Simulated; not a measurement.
# Ga4SbP3: results and run times by method

The system is a crystal of composition Ga4SbP3. A run at the HSE06 level (8 atoms, 4×4×2 k mesh) took 3.0 min, on 4 threads of an Arm Neoverse V1. Every run below took under five minutes.

Cell: 8 atoms, space group Cm, edges of 6.880, 6.880 and 6.888 Å, angles of 99.6°, 99.6° and 33.6°, 22.19 Å³ per atom. Single points with forces, stress and bands on a path, computed with an electronic-structure code. Settings: no spin polarisation. Hardware for each run: 4 threads of an Arm Neoverse V1.

| Method | Basis | k mesh | Gap (eV) | Pressure (GPa) | Largest force (eV/Å) | Wall time |
| --- | --- | --- | --- | --- | --- | --- |
| PBE | PAW, 420 eV | 6×6×4 | 0.32 | 2.3 | 0.056 | 23 s |
| r²SCAN | PAW, 500 eV | 6×6×4 | 0.69 | 0.0 | 0.001 | 29 s |
| HSE06 | PAW, 420 eV | 4×4×2 | 1.10 | 0.4 | 0.045 | 3.0 min |
| PBE0 | PAW, 420 eV | 4×4×2 | 1.75 | 0.2 | 0.045 | 3.3 min |

No ratio to PBE is drawn for r²SCAN, HSE06 or PBE0, since the runs differ in settings.

Starting cell: 8 atoms, space group Cm, edges of 6.952, 6.952 and 6.963 Å, angles of 99.6°, 99.6° and 33.6°, 22.92 Å³ per atom. Relaxation of cell and atoms, run with an electronic-structure code. Settings: plane waves to 500 eV with PAW; a 6×6×4 k mesh; no spin polarisation. r²SCAN took 1.9 min on 4 threads of an Arm Neoverse V1. Result: relaxed volume 22.19 Å³/atom, gap 0.69 eV.

The HSE06 run was launched with `dft run input.yaml --threads 4 --pin off --max-ram 6451MiB --backend cpu --events-out ev --progress --plain --runs-dir out`.

Each time is the wall time of a single run on a host shared with other jobs, which makes it rough. The program was a development build of December 2026, and later builds may differ in speed. Gaps are read on the k mesh, which can miss the band edges. The results hold for the settings shown, and need not be converged.
